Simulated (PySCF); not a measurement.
# The cost of calculations on C4H7

C4H7 (SMILES C[C+]=CC) has 11 atoms, and is taken here with a charge of +1 and with spin multiplicity 1. A run at the PBE0-D3(BJ)/def2-TZVPP level (222 basis functions) needed 6.6 s in PySCF, on 1 thread of an AMD EPYC 7B13 (Zen 3). Every run below took under a minute.

Neighbour distances: C–C 1.28 to 1.50 Å, C–H 1.10 to 1.12 Å. Single points, run with PySCF 2.14.0 (with in-house routines). Settings: density fitting. Each one ran with 1 thread of an AMD EPYC 7B13 (Zen 3).

| Method | Basis | Energy (hartree) | HOMO–LUMO gap (eV) | Wall time |
| --- | --- | --- | --- | --- |
| BLYP-D3(BJ) | def2-TZVP (166 functions) | −156.27295 | 3.00 | 11 s |
| PBE-D3(BJ) | def2-TZVP (166 functions) | −156.12290 | 2.96 | 11 s |
| r²SCAN-D3(BJ) | def2-TZVP (166 functions) | −156.23560 | 3.48 | 15 s |
| HF | def2-TZVP (166 functions) | −155.27207 | 12.67 | 1.3 s |
| BHandHLYP | def2-TZVP (166 functions) | −156.23264 | 7.75 | 3.8 s |
| PBE0-D3(BJ) | def2-TZVP (166 functions) | −156.14096 | 5.31 | 4.6 s |
| PBE0-D3(BJ) | def2-TZVPP (222 functions) | −156.14324 | 5.31 | 6.6 s |
| ωB97X-D3(BJ) | def2-TZVP (166 functions) | −156.41534 | 10.06 | 5.2 s |

At the same numerical settings on the same kind of machine, PBE0-D3(BJ)/def2-TZVP took about 0.41 times as long as PBE-D3(BJ)/def2-TZVP. A ratio under one can come from fewer iterations or a quieter host. No ratio to PBE-D3(BJ)/def2-TZVP is drawn for r²SCAN-D3(BJ)/def2-TZVP or PBE0-D3(BJ)/def2-TZVPP, since the runs differ in settings.

Times are wall-clock times, each measured once on a shared host, where other jobs can slow it. Results belong to these settings; their convergence is not shown here.
